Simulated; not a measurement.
# How long does CCSD(T) take for CH7AlOSi?

CH7AlOSi has 11 atoms, and is taken here as neutral and with spin multiplicity 1. A run at the CCSD(T)/def2-TZVPP level (244 basis functions) needed 9.8 min, on 2 threads of an Arm Neoverse V1. Every run below took under ten minutes.

Neighbour distances include: Al–Si 2.46 Å, Al–O 2.00 Å, Si–C 1.94 Å, C–O 1.47 Å. Single points, run with an electronic-structure code. Each run used 2 threads of an Arm Neoverse V1.

| Method | Basis | Energy (hartree) | Correlation energy (hartree) | HOMO–LUMO gap (eV) | Dipole (D) | Wall time | Notes |
| --- | --- | --- | --- | --- | --- | --- | --- |
| LDA | def2-TZVPP (244 functions) | −646.34378 | – | 4.09 | – | 2.2 s |  |
| BLYP-D4 | def2-TZVPP (244 functions) | −649.48092 | – | 4.13 | – | 3.6 s |  |
| B97M-V | def2-TZVPP (244 functions) | −649.35918 | – | 4.63 | – | 17 s |  |
| r²SCAN-D4 | def2-TZVPP (244 functions) | −649.39186 | – | 4.85 | 3.79 | 9.0 s | also forces |
| BHLYP-D4 | def2-TZVPP (244 functions) | −649.45706 | – | 7.78 | – | 6.0 s |  |
| HSE06-D4 | def2-TZVPP (244 functions) | −649.12637 | – | 5.31 | – | 6.5 s |  |
| PBE0-D4 | def2-TZVPP (244 functions) | −649.14602 | – | 6.07 | – | 5.5 s |  |
| B2PLYP | def2-TZVPP (244 functions) | −649.17811 | – | – | – | 10 s | 12 frozen orbitals |
| MP2 | def2-QZVPP (464 functions) | −648.39933 | −0.67233 | – | – | 51 s | 12 frozen orbitals |
| RPA@PBE | def2-TZVPP (244 functions) | −648.75097 | −1.09976 | – | – | 9.5 s | 12 frozen orbitals |
| CCSD(T) | def2-TZVPP (244 functions) | −648.40702 | −0.70153 | – | – | 9.8 min | 12 frozen orbitals |

On like hardware and at like settings, B2PLYP/def2-TZVPP took about 4.5 times as long as LDA/def2-TZVPP, RPA@PBE/def2-TZVPP about 4.3 times and CCSD(T)/def2-TZVPP about 270 times. No ratio to LDA/def2-TZVPP is drawn for r²SCAN-D4/def2-TZVPP or MP2/def2-QZVPP, since the runs differ in settings.

The CCSD(T)/def2-TZVPP run was launched with `dft run in.yaml --threads 2 --pin off --events-out ev --progress --plain --max-ram 4352MiB`.

Each time is the wall time of a single run on a shared host, where other jobs can slow it. The program was a development build of December 2026, and later builds may differ in speed. Unless noted, its times include a search for a lower state from other starts. Results belong to these settings; their convergence is not shown here.
